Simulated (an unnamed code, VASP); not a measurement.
# RhAsF6 at 2 levels of theory: results, times and hardware

The system is a crystal of composition RhAsF6. A relaxation of cell and atoms at the r²SCAN+rVV10 level (8 atoms, 8×8×4 k mesh) finished in 57 min in VASP, with 1 MPI rank on an Intel Xeon (Emerald Rapids).

Starting cell: 8 atoms, space group P4/mmm, edges of 3.343, 3.343 and 6.844 Å, angles of 90°, 9.56 Å³ per atom. Relaxation of cell and atoms, computed with VASP 6.6.1. Settings: plane waves to 660 eV with PAW (As, F, Rh_pv); an 8×8×4 k mesh; no spin polarisation. r²SCAN+rVV10 took 57 min with 1 MPI rank on an Intel Xeon (Emerald Rapids). Result: relaxed volume 9.51 Å³/atom, no gap.

The time of r²SCAN+rVV10 includes a first relaxation with PBE, which took 16 min.

Starting cell: 8 atoms, space group P4/mmm, edges of 3.576, 3.576 and 7.140 Å, angles of 90°, 11.42 Å³ per atom. Relaxation of cell and atoms, computed with the unnamed code. Further output: fields on a grid. Settings: plane waves to 420 eV with PAW; a 6×6×4 k mesh; no spin polarisation; PBEsol. Result: relaxed volume 9.56 Å³/atom, no gap.

Each step of the r²SCAN+rVV10 run was launched with `mpirun -np 1 vasp_std > vasp.out`.

Times are wall-clock times, each measured once on a host shared with other jobs, which makes it rough. The results hold for the settings shown, and need not be converged.
